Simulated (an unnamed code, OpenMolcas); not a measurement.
# How long does BHLYP take for C10H14?

C10H14 has 24 atoms, and is taken here with a charge of +1 and with spin multiplicity 2. A run at the BHLYP/x2c-TZVPPall level (506 basis functions) needed 16 s in the unnamed code, on one NVIDIA H100 GPU and 4 threads of an AMD EPYC 7R13 (Zen 3).

Neighbour distances: C–C 1.38 to 1.54 Å, C–H 1.08 to 1.10 Å. Single point, run with OpenMolcas 26.06. Settings: ANO-S-VDZP (210 functions); unrestricted; RICD fitting; r²SCAN50. Result: energy −388.95192 hartree.

Another geometry was used too. Neighbour distances: C–C 1.73 to 1.87 Å. No bond of normal length joins its 18 pieces, which come within 1.35 Å. The geometry need not be a minimum. Single point with forces, computed with the unnamed code. Settings: x2c-TZVPPall (506 functions); unrestricted; scalar-relativistic. BHLYP took 16 s on one NVIDIA H100 GPU and 4 threads of an AMD EPYC 7R13 (Zen 3). Result: energy −388.21152 hartree.

⟨S²⟩ of the unrestricted determinant reaches 1.40, against 0.75 for a pure spin state.

The BHLYP/x2c-TZVPPall run was launched with `dft run in.yaml --threads 4 --pin off --events-out ev --progress --plain --max-ram 66560MiB --backend cuda --devices 0, --max-vram 37GiB`.

Each time is the wall time of a single run on a shared host, where other jobs can slow it. Other jobs may have used the GPU too. The times of the unnamed code are those of a development build of December 2026. Unless noted, its times include a search for a lower state from other starts. The results hold for the settings shown, and need not be converged.
